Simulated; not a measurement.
# The cost of calculations on SiN2H3BrF2

SiN2H3BrF2 (SMILES NN[Si](F)(F)Br) has 9 atoms, and is taken here as neutral and with spin multiplicity 3, which need not be its ground state. A run at the PBE0/def2-SVPD level (175 basis functions) finished in 32 s, on 2 threads of an Intel Xeon Platinum 8375C (Ice Lake). Every run below took under a minute.

Neighbour distances include: Si–Br 2.22 Å, Si–F 1.62 Å, Si–N 1.71 Å, N–N 1.41 Å. Single point, computed with an electronic-structure code. Settings: def2-SVPD (175 functions); unrestricted. PBE0 took 32 s on 2 threads of an Intel Xeon Platinum 8375C (Ice Lake). Result: energy −3173.23814 hartree.

Another geometry was used too. Neighbour distances include: Si–Br 2.16 Å, Si–F 1.59 Å, Si–N 1.69 Å, N–N 1.42 Å. Single point, run with an electronic-structure code. Settings: def2-SVP (121 functions); unrestricted; no search from other starts. r²SCAN-D4 took 9.3 s on 2 threads of an Intel Xeon Platinum 8375C (Ice Lake). Result: energy −3173.74447 hartree.

The PBE0/def2-SVPD run was launched with `dft run input.yaml --threads 2 --pin off --max-ram 4350MiB --events-out events.jsonl --progress --plain --runs-dir runs`.

Each time is the wall time of a single run on a shared host, where other jobs can slow it. The times of the program are those of a development build of December 2026. Unless noted, its times include a search for a lower state from other starts. The results hold for the settings shown, and need not be converged.
